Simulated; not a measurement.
# TiNH4OCl2F: results and run times by method

TiNH4OCl2F has 10 atoms, and is taken here as neutral and with spin multiplicity 1. A geometry optimisation at the B3LYP/def2-SVP level (129 basis functions) took 62 s, on 4 threads of an Arm Neoverse V1.

Neighbour distances at the start include: Ti–Cl 2.20 to 2.22 Å, Ti–O 1.87 Å, Ti–N 1.83 Å, F–H 0.93 Å. No bond of normal length joins TiNH3OCl2 and HF, which come within 2.20 Å. Geometry optimisation, computed with an electronic-structure code. Settings: def2-SVP (129 functions). B3LYP took 62 s on 4 threads of an Arm Neoverse V1. Result: energy −2001.79803 hartree, dipole 0.94 D.

Neighbour distances at the start include: Ti–Cl 2.20 to 2.23 Å, Ti–O 1.76 Å, Ti–N 2.00 Å, F–H 0.93 Å. No bond of normal length joins TiNH3OCl2 and HF, which come within 2.16 Å. Geometry optimisation, run with an electronic-structure code. Settings: def2-SVP (129 functions). PBE-D4 took 83 s on 4 threads of an Arm Neoverse V2. Result: energy −2000.99439 hartree, dipole 4.91 D.

The B3LYP run was launched with `dft run input.yaml --threads 4 --pin off --max-ram 5120MiB --backend cpu --events-out ev --progress --plain --runs-dir out`.

Times are wall-clock times, each measured once on a shared host, where other jobs can slow it. The program was a development build of December 2026, and later builds may differ in speed. Unless noted, its times include a search for a lower state from other starts. Results belong to these settings; their convergence is not shown here.
